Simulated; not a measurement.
# Timings for C2H10AsGa: LDA, CCSD(T) and more

C2H10AsGa (SMILES [CH3][GaH-]([CH3])[AsH3+]) has 14 atoms, and is taken here as neutral and with spin multiplicity 1. A run at the CCSD(T)/def2-SVP level (142 basis functions) finished in 28 s, on 4 threads of an Arm Neoverse V2.

Neighbour distances include: Ga–As 2.74 Å, Ga–C 1.99 Å, As–H 1.51 Å, Ga–H 1.58 Å. Single points, run with an electronic-structure code. Each one ran with 4 threads of an Arm Neoverse V2.

| Method | Basis | Energy (hartree) | Correlation energy (hartree) | HOMO–LUMO gap (eV) | Dipole (D) | Wall time | Notes |
| --- | --- | --- | --- | --- | --- | --- | --- |
| LDA | def2-TZVPP (298 functions) | −4235.83861 | – | 5.11 | – | 2.1 s |  |
| revPBE-D4 | def2-TZVPP (298 functions) | −4242.65731 | – | 5.12 | – | 3.3 s |  |
| B97M-V | def2-TZVPP (298 functions) | −4242.19818 | – | 5.49 | – | 16 s |  |
| r²SCAN-D4 | def2-TZVPP (298 functions) | −4242.90384 | – | 5.57 | 2.96 | 8.5 s | also forces |
| HSE06-D4 | def2-TZVPP (298 functions) | −4242.34612 | – | 6.35 | – | 7.0 s |  |
| PBE0-D4 | def2-TZVPP (298 functions) | −4242.35173 | – | 7.12 | – | 6.5 s |  |
| r²SCANh-D4 | def2-TZVPP (298 functions) | −4242.88528 | – | 6.31 | – | 11 s |  |
| PBE-QIDH | def2-TZVPP (298 functions) | −4241.67701 | – | – | – | 11 s | 20 frozen orbitals |
| MP2 | def2-TZVPP (298 functions) | −4239.91590 | −0.89930 | – | – | 7.5 s | 20 frozen orbitals |
| RPA@PBE | def2-TZVPP (298 functions) | −4240.43445 | −1.49100 | – | – | 10 s | 20 frozen orbitals |
| CCSD(T) | def2-SVP (142 functions) | −4239.24286 | −0.84370 | – | – | 28 s | 20 frozen orbitals |

With matching settings and hardware, PBE-QIDH/def2-TZVPP took about 5.0 times as long as LDA/def2-TZVPP, MP2/def2-TZVPP about 3.6 times and RPA@PBE/def2-TZVPP about 4.7 times. No ratio to LDA/def2-TZVPP is drawn for r²SCAN-D4/def2-TZVPP or CCSD(T)/def2-SVP, since the runs differ in settings.

The CCSD(T)/def2-SVP run was launched with `dft run in.yaml --threads 4 --pin off --events-out ev --progress --plain --max-ram 11315MiB`.

Times are wall-clock times, each measured once on a host shared with other jobs, which makes it rough. The program was a development build of December 2026, and later builds may differ in speed. Unless noted, its times include a search for a lower state from other starts. Results belong to these settings; their convergence is not shown here.
